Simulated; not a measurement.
# What PBE and CCSD(T) cost for AlH3TeO

AlH3TeO has 6 atoms, and is taken here as neutral and with spin multiplicity 1. A run at the CCSD(T)/def2-TZVPP level (165 basis functions) took 46 s, on 2 threads of an Arm Neoverse V2.

Neighbour distances: Al–Te 2.76 Å, Al–O 2.16 Å, Te–H 1.66 Å, O–H 0.96 to 0.97 Å. Single points, run with an electronic-structure code. Settings: def2-TZVPP (165 functions); core potential. Each run used 2 threads of an Arm Neoverse V2.

| Method | Energy (hartree) | Correlation energy (hartree) | HOMO–LUMO gap (eV) | Wall time | Notes |
| --- | --- | --- | --- | --- | --- |
| PBE-D4 | −587.32825 | – | – | 1.8 s |  |
| r²SCAN-D4 | −587.58239 | – | – | 4.0 s |  |
| B3LYP-D4 | −587.67084 | – | – | 2.6 s |  |
| PBE0-D4 | −587.36615 | – | 3.98 | 2.6 s |  |
| ωB97M-V | −587.47610 | – | – | 8.5 s |  |
| CCSD(T) | −586.40125 | −0.80991 | – | 46 s | 10 frozen orbitals |

At the same numerical settings on the same kind of machine, r²SCAN-D4 took about 2.2 times as long as PBE-D4, ωB97M-V about 4.8 times and CCSD(T) about 26 times.

The CCSD(T) run was launched with `dft run in.yaml --threads 2 --pin off --events-out ev --progress --plain --max-ram 4352MiB`.

Times are wall-clock times, each measured once on a host shared with other jobs, which makes it rough. The times of the program are those of a development build of December 2026. Unless noted, its times include a search for a lower state from other starts. The results hold for the settings shown, and need not be converged.
